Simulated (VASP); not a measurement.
ZrPd3B3: results and run times by method

The system is a crystal of composition ZrPd3B3. A run at the r²SCAN level (14 atoms, 7×7×4 k mesh) finished in 24 min in VASP, with 1 MPI rank on an Intel Xeon.

Cell: 14 atoms, space group Cmcm, edges of 3.506, 7.362 and 6.473 Å, angles of 90°, 90° and 76.2°, 11.59 Å³ per atom. Single point with forces and stress, run with VASP 6.6.1. Settings: plane waves to 500 eV with PAW (B, Pd, Zr_sv); a 7×7×4 k mesh; no spin polarisation. PBE took 6.5 min with 1 MPI rank on an Intel Xeon. Result: no gap, pressure 10.8 GPa, largest force 1.186 eV/Å.

The forces show that the atoms are well away from equilibrium.

Another cell: 14 atoms, space group Cmcm, edges of 3.456, 7.257 and 6.381 Å, angles of 90°, 90° and 76.2°, 11.10 Å³ per atom. Single point with forces, stress and fields on a grid, run with VASP 6.6.1. Settings: plane waves to 550 eV with PAW (B, Pd, Zr_sv); a 7×7×4 k mesh; no spin polarisation. r²SCAN took 24 min with 1 MPI rank on an Intel Xeon. Result: no gap, pressure 21.5 GPa, largest force 1.346 eV/Å.

The forces show that the atoms are well away from equilibrium. The time of r²SCAN includes a first step with PBE, which took 9.1 min.

Each step of the r²SCAN run was launched with:
    mpirun -np 1 vasp_std > vasp.out

Times are wall-clock times, each measured once on a host shared with other jobs, which makes it rough. The results hold for the settings shown, and need not be converged.
